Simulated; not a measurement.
# CH6B2SSi at 2 levels of theory: results, times and hardware

CH6B2SSi has 11 atoms, and is taken here as neutral and with spin multiplicity 1. A geometry optimisation at the B3LYP-D4/def2-SVP level (108 basis functions) needed 54 s, on 2 threads of an AMD EPYC 7R13 (Zen 3). Every run below took under five minutes.

Neighbour distances at the start include: Si–S 2.09 Å, B–S 1.87 Å, B–C 1.54 to 1.58 Å, B–B 1.77 Å. Geometry optimisations, computed with an electronic-structure code.
- B3LYP-D4 (def2-SVP, 108 functions): 54 s on 2 threads of an AMD EPYC 7R13 (Zen 3); energy −778.83792 hartree, dipole 2.49 D
- PBE0 (6-31G*, 95 functions; unrestricted): 2.3 min on 2 threads of an Intel Xeon Platinum 8488C (Sapphire Rapids); energy −778.63706 hartree, dipole 2.54 D

No cost ratio is given, since the runs differ in hardware and settings.

The B3LYP-D4/def2-SVP run was launched with `dft run input.yaml --threads 2 --pin off --max-ram 3072MiB --backend cpu --events-out ev --progress --plain --runs-dir out`.

Times are wall-clock times, each measured once on a host shared with other jobs, which makes it rough. The times of the program are those of a development build of December 2026. Unless noted, its times include a search for a lower state from other starts. The results hold for the settings shown, and need not be converged.
